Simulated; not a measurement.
# C7H16CuN2P at 7 levels of theory: results, times and hardware

C7H16CuN2P has 27 atoms, and is taken here as neutral and with spin multiplicity 1. A run at the CCSD(T)/def2-SVP level (255 basis functions) needed 12 s, on one NVIDIA H100 GPU and 2 threads of an AMD EPYC 7R13 (Zen 3), building on an earlier run.

Neighbour distances include: Cu–P 2.13 Å, Cu–N 1.92 Å, C–N 1.33 to 1.45 Å, C–C 1.41 to 1.51 Å. Single points, computed with an electronic-structure code. Settings: no search from other starts; started from an earlier run. Each run used one NVIDIA H100 GPU and 2 threads of an AMD EPYC 7R13 (Zen 3).

| Method | Basis | Energy (hartree) | Correlation energy (hartree) | HOMO–LUMO gap (eV) | Dipole (D) | Wall time | Notes |
| --- | --- | --- | --- | --- | --- | --- | --- |
| PBE-D4 | def2-SVP (255 functions) | −2366.28182 | – | 3.08 | – | 3.0 s |  |
| r²SCAN-D4 | def2-TZVP (457 functions) | −2367.69272 | – | 3.35 | 1.73 | 3.8 s | density fitting; also forces |
| PBE0-D4 | def2-SVP (255 functions) | −2366.35391 | – | 4.84 | – | 3.8 s |  |
| ωB97M-V | def2-TZVP (457 functions) | −2367.63103 | – | 8.31 | – | 6.5 s | density fitting |
| MP2 | def2-TZVP (457 functions) | −2365.29807 | −2.21889 | – | – | 3.2 s | 23 frozen orbitals |
| RPA@PBE | def2-TZVP (457 functions) | −2366.33657 | −3.42362 | – | – | 6.0 s | 23 frozen orbitals |
| CCSD(T) | def2-SVP (255 functions) | −2364.25711 | −1.93533 | – | – | 12 s | 23 frozen orbitals |

No ratio to PBE-D4/def2-SVP is drawn for the higher levels, because of different settings or a start from an earlier run.

The CCSD(T)/def2-SVP run was launched with `dft run in.yaml --threads 2 --pin off --events-out ev --progress --plain --max-ram 22528MiB --backend cuda --devices 0, --max-vram 18GiB`.

Times are wall-clock times, each measured once on a host shared with other jobs, which makes it rough. Other jobs may have used the GPU too. The program was a development build of December 2026, and later builds may differ in speed. Results belong to these settings; their convergence is not shown here.
